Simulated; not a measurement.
# In16HO24: results and run times by method

The system is a supercell of composition In16HO24. A run at the HSE06 level (41 atoms, 1×1×1 shifted k mesh) took 75 s, on one NVIDIA H100 GPU and 2 threads of an AMD EPYC 7R13 (Zen 3). Every run below took under five minutes.

Cell: 41 atoms, edges of 8.910 Å, angles of 109.5°, 13.28 Å³ per atom. Single points with forces, computed with an electronic-structure code. Settings: spin-polarised; total moment held. Each run used one NVIDIA H100 GPU and 2 threads of an AMD EPYC 7R13 (Zen 3).
- LDA (plane waves to 420 eV with PAW (an earlier set); 1×1×1 shifted mesh): 13 s; gap 1.09 eV, largest force 0.163 eV/Å, net moment 1.00 μB
- PBE (plane waves to 420 eV with PAW (an earlier set); 2×2×2 shifted mesh): 14 s; gap 0.96 eV, largest force 0.085 eV/Å, net moment 1.00 μB
- r²SCAN (plane waves to 500 eV with PAW (an earlier set); 1×1×1 shifted mesh): 13 s; gap 2.06 eV, largest force 0.088 eV/Å, net moment 1.00 μB
- HSE06 (plane waves to 420 eV with PAW (an earlier set); 1×1×1 shifted mesh): 75 s; gap 2.90 eV, largest force 0.161 eV/Å, net moment 1.00 μB

No ratio to PBE is drawn for r²SCAN or HSE06, since the runs differ in settings. The gap is 1.81 eV wider with HSE06 than with LDA. A busy host probably lengthened the run of LDA.

Each time is the wall time of a single run on a host shared with other jobs, which makes it rough. Other jobs may have used the GPU too. The program was a development build of December 2026, and later builds may differ in speed. With spin, its times can include a search for a lower state. Gaps lie between the cell's highest filled and lowest empty level on the k mesh. The 1×1×1 mesh is coarse, and a denser one would cost more. The results hold for the settings shown, and need not be converged.
